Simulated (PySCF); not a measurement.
# What KT3 and PBE0 cost for C5H13FSi

C5H13FSi (SMILES CC(C)([SiH3])CCF) has 20 atoms, and is taken here as neutral and with spin multiplicity 1. An NMR calculation at the PBE0/pcSseg-1 level (191 basis functions) needed 30 s in PySCF, on 1 thread of an Arm Neoverse V1. Every run below took under a minute.

Neighbour distances include: Si–C 1.92 Å, C–F 1.38 Å, C–C 1.52 to 1.53 Å, Si–H 1.46 Å. NMR calculations, run with PySCF 2.14.0 (with in-house routines). Settings: pcSseg-1 (191 functions); density fitting. Hardware for each run: 1 thread of an Arm Neoverse V1.
- KT3: 44 s; mean C shielding 141.7 ppm, mean H shielding 29.37 ppm, HOMO–LUMO gap 6.98 eV
- PBE0 (also field gradients): 30 s; mean C shielding 144.2 ppm, mean H shielding 29.33 ppm, HOMO–LUMO gap 8.89 eV

No ratio is drawn from the two times, since the runs differ in settings.

Times are wall-clock times, each measured once on a shared host, where other jobs can slow it. The results hold for the settings shown, and need not be converged.
